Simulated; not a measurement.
# What MP2 and CCSD(T) cost for GeSiBrCl

GeSiBrCl (SMILES [Cl][Ge]#[Si]Br) has 4 atoms, and is taken here as neutral and with spin multiplicity 3, which need not be its ground state. A run at the CCSD(T)/def2-SVP level (100 basis functions) finished in 29 s, on 1 thread of an Intel Xeon 6975P-C (Granite Rapids). Every run below took under a minute.

Neighbour distances: Si–Br 2.25 Å, Ge–Cl 2.20 Å, Ge–Si 2.43 Å. Single points, computed with an electronic-structure code. Settings: unrestricted. Each one ran with 1 thread of an Intel Xeon 6975P-C (Granite Rapids).
- MP2 (def2-TZVPP, 180 functions; 28 frozen orbitals): 19 s; energy −5397.04500 hartree, correlation energy −0.76817 hartree
- CCSD(T) (def2-SVP, 100 functions; 28 frozen orbitals): 29 s; energy −5396.11032 hartree, correlation energy −0.67668 hartree

No cost ratio is given, since the runs differ in settings.

The CCSD(T)/def2-SVP run was launched with `dft run input.yaml --threads 1 --pin off --max-ram 2610MiB --events-out events.jsonl --progress --plain --runs-dir runs`.

Each time is the wall time of a single run on a host shared with other jobs, which makes it rough. The program was a development build of December 2026, and later builds may differ in speed. Unless noted, its times include a search for a lower state from other starts. Results belong to these settings; their convergence is not shown here.
